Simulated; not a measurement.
Mg3Te3 at 8 levels of theory: results, times and hardware

Mg3Te3 has 6 atoms, and is taken here with a charge of +1 and with spin multiplicity 2. A run at the CCSD(T)/def2-SVP level (132 basis functions) took 4.6 min, on 4 threads of an Arm Neoverse V2, building on an earlier run. Every run below took under five minutes.

Neighbour distances: Mg–Te 2.66 to 2.68 Å, Mg–Mg 3.51 Å. Single points, computed with an electronic-structure code. Settings: unrestricted; no search from other starts. Each one ran with 4 threads of an Arm Neoverse V2.

Method     Basis                      Energy (hartree)  Correlation energy (hartree)  Wall time  Notes
LDA        def2-TZVP (246 functions)  −1400.35364       –                             3.7 s      core potential; started from an earlier run
BLYP-D4    def2-TZVP (246 functions)  −1404.21285       –                             8.0 s      core potential; started from an earlier run
r²SCAN-D4  def2-TZVP (246 functions)  −1404.57934       –                             20 s       core potential; started from an earlier run
HF         STO-3G (108 functions)     −20232.98904      –                             3.3 s
BHLYP-D4   def2-TZVP (246 functions)  −1404.17211       –                             29 s       core potential; started from an earlier run
PBE0-D4    def2-TZVP (246 functions)  −1404.05881       –                             34 s       core potential; started from an earlier run
MP2        def2-TZVP (246 functions)  −1401.80524       −1.90920                      20 s       15 frozen orbitals; core potential; started from an earlier run
CCSD(T)    def2-SVP (132 functions)   −1400.12138       −0.46693                      4.6 min    15 frozen orbitals; core potential; started from an earlier run

No ratio to LDA/def2-TZVP is drawn for the higher levels, because of different settings or a start from an earlier run.

The CCSD(T)/def2-SVP run was launched with:
    dft run in.yaml --threads 4 --pin off --events-out ev --progress --plain --max-ram 4787MiB

Each time is the wall time of a single run on a shared host, where other jobs can slow it. The program was a development build of December 2026, and later builds may differ in speed. The results hold for the settings shown, and need not be converged.
